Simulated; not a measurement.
# Timings for C15H24CrN3O3: PBE, MP2 and more

C15H24CrN3O3 has 46 atoms, and is taken here as neutral and with spin multiplicity 2. A run at the MP2/def2-SVP level (445 basis functions) needed 16 s, on one NVIDIA H100 GPU and 4 threads of an AMD EPYC 7R13 (Zen 3), building on an earlier run. Every run below took under a minute.

Neighbour distances include: Cr–O 1.94 to 1.96 Å, Cr–N 1.96 to 1.99 Å, C–O 1.29 Å, C–N 1.32 to 1.33 Å. Single points, run with an electronic-structure code. Settings: unrestricted; no search from other starts. Each run used one NVIDIA H100 GPU and 4 threads of an AMD EPYC 7R13 (Zen 3).

| Method | Basis | Energy (hartree) | Correlation energy (hartree) | Wall time | Notes |
| --- | --- | --- | --- | --- | --- |
| PBE-D4 | def2-TZVP (840 functions) | −2019.63525 | – | 9.5 s | density fitting; started from an earlier run |
| r²SCAN-D4 | def2-TZVP (840 functions) | −2020.46299 | – | 12 s | density fitting; started from an earlier run |
| HF | 6-31G (264 functions) | −2012.88482 | – | 8.0 s |  |
| LC-ωPBE | def2-TZVP (840 functions) | −2020.13637 | – | 15 s | density fitting; started from an earlier run |
| PBE0-D4 | def2-TZVP (840 functions) | −2019.67900 | – | 20 s | density fitting; started from an earlier run |
| r²SCAN0-D4 | def2-TZVP (840 functions) | −2020.28283 | – | 28 s | density fitting; started from an earlier run |
| MP2 | def2-SVP (445 functions) | −2015.85661 | −3.36422 | 16 s | 26 frozen orbitals; started from an earlier run |

No ratio to PBE-D4/def2-TZVP is drawn for the higher levels, because of different settings or a start from an earlier run. ⟨S²⟩ of the unrestricted determinant reaches 1.76, against 0.75 for a pure spin state.

The MP2/def2-SVP run was launched with `dft run in.yaml --threads 4 --pin off --events-out ev --progress --plain --max-ram 46080MiB --backend cuda --devices 0, --max-vram 37GiB`.

Times are wall-clock times, each measured once on a shared host, where other jobs can slow it. Other jobs may have used the GPU too. The program was a development build of December 2026, and later builds may differ in speed. Results belong to these settings; their convergence is not shown here.
